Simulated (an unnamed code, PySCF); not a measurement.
# C5H4NOP at 3 levels of theory: results, times and hardware

C5H4NOP (SMILES Cc1oc(C#N)cp1) has 12 atoms, and is taken here as neutral and with spin multiplicity 1. An NMR calculation at the PBE0/pcSseg-1 level (163 basis functions) finished in PySCF.

Neighbour distances include: C–P 1.73 to 1.76 Å, C–O 1.33 to 1.34 Å, C–N 1.15 Å, C–C 1.37 to 1.49 Å. Single points, computed with the unnamed code. Each run used 4 threads of an Arm Neoverse V1.

| Method | Basis | Energy (hartree) | Wall time | Notes |
| --- | --- | --- | --- | --- |
| r²SCAN-D4 | def2-SVP (136 functions) | −663.67552 | 1.8 s | no search from other starts |
| HF | STO-3G (48 functions) | −653.81393 | 0.20 s |  |

No ratio is drawn from the two times, since the runs differ in settings.

Another geometry was used too. Neighbour distances include: C–P 1.73 to 1.76 Å, C–O 1.34 Å, C–N 1.15 Å, C–C 1.37 to 1.49 Å. NMR calculation with field gradients, run with PySCF 2.14.0 (with in-house routines). Settings: pcSseg-1 (163 functions); density fitting; PBE0. Result: mean C shielding 59.2 ppm, mean H shielding 27.51 ppm, HOMO–LUMO gap 5.51 eV.

A busy host probably lengthened the run of PBE0.

The r²SCAN-D4/def2-SVP run was launched with `dft run input.yaml --threads 4 --pin off --max-ram 7830MiB --events-out events.jsonl --progress --plain --runs-dir runs`.

Times are wall-clock times, each measured once on a host shared with other jobs, which makes it rough. The unnamed code was a development build of December 2026, and later builds may differ in speed. Unless noted, its times include a search for a lower state from other starts. Results belong to these settings; their convergence is not shown here.
